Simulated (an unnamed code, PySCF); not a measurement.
# C3H4BrF: results and run times by method

C3H4BrF (SMILES CC=C(F)Br) has 9 atoms, and is taken here as neutral and with spin multiplicity 1. A run at the CCSD(T)/def2-SVP level (108 basis functions) finished in 17 s in the unnamed code, on 2 threads of an Intel Xeon at 2.7 GHz.

Neighbour distances: C–Br 1.89 Å, C–F 1.33 Å, C–C 1.34 to 1.49 Å, C–H 1.10 Å. Single points, run with the unnamed code. Each one ran with 2 threads of an Intel Xeon at 2.7 GHz.

| Method | Basis | Energy (hartree) | Correlation energy (hartree) | Wall time | Notes |
| --- | --- | --- | --- | --- | --- |
| MP2 | def2-TZVPP (228 functions) | −2788.85853 | −1.01937 | 12 s | 13 frozen orbitals |
| CCSD(T) | def2-SVP (108 functions) | −2788.14696 | −0.87980 | 17 s | 13 frozen orbitals |

No ratio is drawn from the two times, since the runs differ in settings.

Another geometry was used too. Neighbour distances: C–Br 1.89 Å, C–F 1.34 Å, C–C 1.32 to 1.49 Å, C–H 1.08 to 1.09 Å. Single point, computed with PySCF 2.14.0 (with in-house routines). Settings: def2-TZVP (196 functions); density fitting; CAM-B3LYP. Result: energy −2790.81938 hartree, HOMO–LUMO gap 9.62 eV, dipole 1.92 D.

Neighbour distances: C–Br 1.89 Å, C–F 1.34 Å, C–C 1.32 to 1.49 Å, C–H 1.08 to 1.09 Å. Single point, computed with the unnamed code. Settings: def2-SVP (108 functions); no search from other starts. r²SCAN-D4 took 2.0 s on 2 threads of an Intel Xeon at 2.7 GHz. Result: energy −2790.09821 hartree.

The CCSD(T)/def2-SVP run was launched with `dft run input.yaml --threads 2 --pin off --max-ram 4350MiB --events-out events.jsonl --progress --plain --runs-dir runs`.

Times are wall-clock times, each measured once on a shared host, where other jobs can slow it. The unnamed code was a development build of December 2026, and later builds may differ in speed. Unless noted, its times include a search for a lower state from other starts. The results hold for the settings shown, and need not be converged.
